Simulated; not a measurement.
CHAlO: results and run times by method

CHAlO has 4 atoms, and is taken here as neutral and with spin multiplicity 3, which need not be its ground state. A run at the CCSD(T)/def2-QZVPP level (214 basis functions) finished in 69 s, on 4 threads of an Intel Xeon at 2.6 GHz. Every run below took under five minutes.

Neighbour distances: Al–C 1.93 Å, C–O 1.31 Å, O–H 0.97 Å. Single points, run with an electronic-structure code.

Method    Basis                       Energy (hartree)  Correlation energy (hartree)  Wall time  Hardware                                            Notes
PBE       cc-pVDZ (51 functions)      −355.97174        –                             0.57 s     1 thread, AMD EPYC 9R45 (Zen 5)                     unrestricted
r²SCAN    cc-pVDZ (51 functions)      −356.14768        –                             1.3 s      1 thread, AMD EPYC 9R45 (Zen 5)                     unrestricted
HF        cc-pVDZ (51 functions)      −355.13756        –                             0.45 s     1 thread, AMD EPYC 9R45 (Zen 5)                     unrestricted
B3LYP     cc-pVDZ (51 functions)      −356.25402        –                             0.63 s     1 thread, AMD EPYC 9R45 (Zen 5)                     unrestricted
PBE0      cc-pVDZ (51 functions)      −355.99428        –                             0.78 s     1 thread, AMD EPYC 9R45 (Zen 5)                     unrestricted
ωB97M-V   cc-pVDZ (51 functions)      −356.18548        –                             2.6 s      1 thread, AMD EPYC 9R45 (Zen 5)                     unrestricted
B2PLYP    cc-pVDZ (51 functions)      −356.00850        –                             0.99 s     1 thread, AMD EPYC 9R45 (Zen 5)                     7 frozen orbitals; unrestricted
MP2       STO-3G (20 functions)       −350.76244        −0.08499                      0.12 s     1 thread, AMD EPYC 9R45 (Zen 5)                     7 frozen orbitals; restricted open-shell; also forces
RPA@PBE   cc-pVDZ (51 functions)      −355.65135        −0.54573                      0.96 s     1 thread, AMD EPYC 9R45 (Zen 5)                     7 frozen orbitals; unrestricted
CCSD(T)   cc-pVDZ (51 functions)      −355.49778        −0.36022                      2.5 s      1 thread, AMD EPYC 9R45 (Zen 5)                     7 frozen orbitals; unrestricted
CCSD(T)   def2-TZVPP (118 functions)  −355.62657        −0.44286                      24 s       1 × NVIDIA H100 + 2 threads, AMD EPYC 7R13 (Zen 3)  7 frozen orbitals; unrestricted
CCSD(T)   def2-QZVPP (214 functions)  −355.66680        −0.47155                      69 s       4 threads, Intel Xeon at 2.6 GHz                    7 frozen orbitals; unrestricted
CCSDT(Q)  cc-pVDZ (51 functions)      −355.50018        −0.36262                      53 s       1 thread, AMD EPYC 9R45 (Zen 5)                     7 frozen orbitals; unrestricted

No ratio to PBE/cc-pVDZ is drawn for the higher levels, because of different hardware or settings or searches for a lower state. CCSDT(Q)/cc-pVDZ lies 2.40 millihartree below CCSD(T)/cc-pVDZ.

Another geometry was used too. Neighbour distances: Al–C 1.94 Å, C–O 1.34 Å, O–H 0.90 Å. The geometry need not be a minimum. Single points, run with an electronic-structure code. Hardware for each run: 1 thread of an AMD EPYC 9R45 (Zen 5).

Method               Basis                   Energy (hartree)  Wall time  Notes
PBE                  cc-pVDZ (51 functions)  −355.96531        0.63 s     unrestricted
FIC-NEVPT4(SD)(6,5)  STO-3G (20 functions)   −350.78301        0.45 s     frozen core; restricted open-shell

No cost ratio is given, since the runs differ in settings.

The CCSD(T)/def2-QZVPP run was launched with:
    dft run in.yaml --threads 4 --pin off --events-out ev --progress --plain --max-ram 9574MiB

Each time is the wall time of a single run on a shared host, where other jobs can slow it. Other jobs may have used the GPU too. The times of the program are those of a development build of December 2026. Unless noted, its times include a search for a lower state from other starts. The results hold for the settings shown, and need not be converged.
